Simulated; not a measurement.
# Timings for Sn31HO64: PBE, HSE06 and more

The system is a supercell of composition Sn31HO64 with a charge of −3 per cell. A run at the HSE06 level (96 atoms, 1×1×1 k mesh) needed 17 s, on one NVIDIA H100 GPU and 4 threads of an AMD EPYC 7R13 (Zen 3), building on an earlier run.

Cell: 96 atoms, edges of 11.626, 11.626 and 13.654 Å, angles of 54°, 54° and 71.9°, 12.58 Å³ per atom. Single points with forces, computed with an electronic-structure code. Settings: a 1×1×1 k mesh; no spin polarisation. Hardware for each run: one NVIDIA H100 GPU and 4 threads of an AMD EPYC 7R13 (Zen 3).
- PBE (plane waves to 420 eV with PAW (an earlier set); started from an earlier run): 4.1 s; gap 0.40 eV, largest force 0.021 eV/Å
- r²SCAN (plane waves to 500 eV with PAW (an earlier set)): 4.2 s; gap 0.93 eV, largest force 0.557 eV/Å
- HSE06 (plane waves to 420 eV with PAW (an earlier set); started from an earlier run; also populations and analysis of states): 17 s; gap 1.92 eV, largest force 0.862 eV/Å

No ratio to PBE is drawn for r²SCAN or HSE06, since the runs differ in settings. The gap is 1.52 eV wider with HSE06 than with PBE.

Each time is the wall time of a single run on a shared host, where other jobs can slow it. Other jobs may have used the GPU too. The times of the program are those of a development build of December 2026. Gaps lie between the cell's highest filled and lowest empty level on the k mesh. Results belong to these settings; their convergence is not shown here.
